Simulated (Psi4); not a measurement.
# What CAM-B3LYP and BHLYP cost for AlHOBr

AlHOBr has 4 atoms, and is taken here with a charge of +1 and with spin multiplicity 1. A run at the BHLYP/def2-SVPD level (96 basis functions) needed 13 s in Psi4, on 1 thread of an Intel Xeon Platinum 8488C (Sapphire Rapids). Every run below took under a minute.

Neighbour distances: Al–Br 2.27 Å, Al–O 1.69 Å, O–H 0.96 Å. Single points with forces, computed with Psi4 1.11. Settings: def2-SVPD (96 functions). Hardware for each run: 1 thread of an Intel Xeon Platinum 8488C (Sapphire Rapids).

| Method | Energy (hartree) | HOMO–LUMO gap (eV) | Wall time |
| --- | --- | --- | --- |
| BHLYP | −2891.70018 | 5.59 | 13 s |
| CAM-B3LYP | −2891.84704 | 6.04 | 20 s |
| M06-2X | −2891.74256 | 5.54 | 24 s |

The BHLYP run was launched with `psi4 calc.in calc.out -n 1`.

Times are wall-clock times, each measured once on a host shared with other jobs, which makes it rough. Results belong to these settings; their convergence is not shown here.
